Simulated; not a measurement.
# The cost of calculations on CH6B2Si

CH6B2Si (SMILES B1CB[SiH2]1) has 10 atoms, and is taken here as neutral and with spin multiplicity 1. A run at the CCSD(T)/def2-SVP level (90 basis functions) needed 22 s, on 1 thread of an AMD EPYC (Zen 3). Every run below took under five minutes.

Neighbour distances include: B–Si 2.03 Å, B–C 1.56 Å, Si–H 1.49 to 1.50 Å, C–H 1.09 to 1.12 Å. Single points, computed with an electronic-structure code. Hardware for each run: 1 thread of an AMD EPYC (Zen 3).

| Method | Basis | Energy (hartree) | Correlation energy (hartree) | Wall time | Notes |
| --- | --- | --- | --- | --- | --- |
| MP2 | def2-TZVPP (219 functions) | −380.11022 | −0.48931 | 18 s | 8 frozen orbitals |
| CCSD(T) | def2-SVP (90 functions) | −379.89689 | −0.47252 | 22 s | 8 frozen orbitals |

No cost ratio is given, since the runs differ in settings. A busy host probably lengthened the run of CCSD(T)/def2-SVP.

Neighbour distances at the start include: B–Si 2.03 Å, B–C 1.58 Å, Si–H 1.51 to 1.52 Å, C–H 1.11 to 1.14 Å. Geometry optimisation, run with an electronic-structure code. Settings: def2-TZVP (166 functions). PBE0-D4 took 74 s on 2 threads of an Intel Xeon 6975P-C (Granite Rapids). Result: energy −380.62724 hartree, dipole 1.13 D.

Another geometry was used too. Neighbour distances include: B–Si 1.97 Å, B–C 1.57 Å, Si–H 1.47 Å, C–H 1.09 Å. Single point, computed with an electronic-structure code. Settings: def2-SVP (90 functions); no search from other starts. r²SCAN-D4 took 6.6 s on 1 thread of an AMD EPYC (Zen 3). Result: energy −380.57497 hartree.

The CCSD(T)/def2-SVP run was launched with `dft run input.yaml --threads 1 --pin off --max-ram 2610MiB --events-out events.jsonl --progress --plain --runs-dir runs`.

Each time is the wall time of a single run on a shared host, where other jobs can slow it. The program was a development build of December 2026, and later builds may differ in speed. Unless noted, its times include a search for a lower state from other starts. Results belong to these settings; their convergence is not shown here.
